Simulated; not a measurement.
The cost of calculations on C4H6O4Si

C4H6O4Si (SMILES O=CC1COC(=O)O[SiH2]1) has 15 atoms, and is taken here as neutral and with spin multiplicity 1. A run at the CCSD(T)/def2-SVP level (160 basis functions) took 70 s, on 4 threads of an Arm Neoverse V1. Every run below took under five minutes.

Neighbour distances include: Si–O 1.70 Å, Si–C 1.90 Å, C–O 1.19 to 1.42 Å, C–C 1.51 to 1.53 Å. Single points, computed with an electronic-structure code. Hardware for each run: 4 threads of an Arm Neoverse V1.

Method   Basis                       Energy (hartree)  Correlation energy (hartree)  Wall time  Notes
MP2      def2-TZVPP (374 functions)  −745.26374        −1.66677                      15 s       13 frozen orbitals
CCSD(T)  def2-SVP (160 functions)    −744.37678        −1.42579                      70 s       13 frozen orbitals

No ratio is drawn from the two times, since the runs differ in settings.

Another geometry was used too. Neighbour distances include: Si–O 1.64 Å, Si–C 1.93 Å, C–O 1.19 to 1.42 Å, C–C 1.49 to 1.53 Å. Single point, run with an electronic-structure code. Settings: def2-SVP (160 functions); no search from other starts. r²SCAN-D4 took 2.5 s on 4 threads of an Arm Neoverse V1. Result: energy −745.76260 hartree.

The CCSD(T)/def2-SVP run was launched with:
    dft run input.yaml --threads 4 --pin off --max-ram 7830MiB --events-out events.jsonl --progress --plain --runs-dir runs

Each time is the wall time of a single run on a host shared with other jobs, which makes it rough. The program was a development build of December 2026, and later builds may differ in speed. Unless noted, its times include a search for a lower state from other starts. Results belong to these settings; their convergence is not shown here.
